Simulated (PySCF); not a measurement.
# The cost of calculations on WH7O2

WH7O2 has 10 atoms, and is taken here with a charge of −1 and with spin multiplicity 3, which need not be its ground state. A run at the B3LYP level (95 basis functions) finished in 9.9 s in PySCF, on 2 threads of an Arm Neoverse V2, building on an earlier run.

Neighbour distances: W–O 2.56 Å, W–H 1.73 to 2.19 Å, O–H 0.99 to 1.04 Å. Single points with forces, computed with PySCF 2.14.0. Settings: W def2-SVP with ECP60, H def2-SVP, O def2-SVP (95 functions); unrestricted; density fitting; started from an earlier run. Each run used 2 threads of an Arm Neoverse V2.

| Method | Energy (hartree) | Wall time |
| --- | --- | --- |
| BLYP | −221.45818 | 9.1 s |
| revPBE | −221.54393 | 8.7 s |
| M06-L | −221.53148 | 19 s |
| B3LYP | −221.54734 | 9.9 s |

No ratio to BLYP is drawn for M06-L or B3LYP, because of a start from an earlier run. The highest filled level lies above zero in at least one run, where the extra charge is then held only by the finite basis.

The B3LYP run was launched with `OMP_NUM_THREADS=2 python run.py`.

Times are wall-clock times, each measured once on a host shared with other jobs, which makes it rough. Results belong to these settings; their convergence is not shown here.
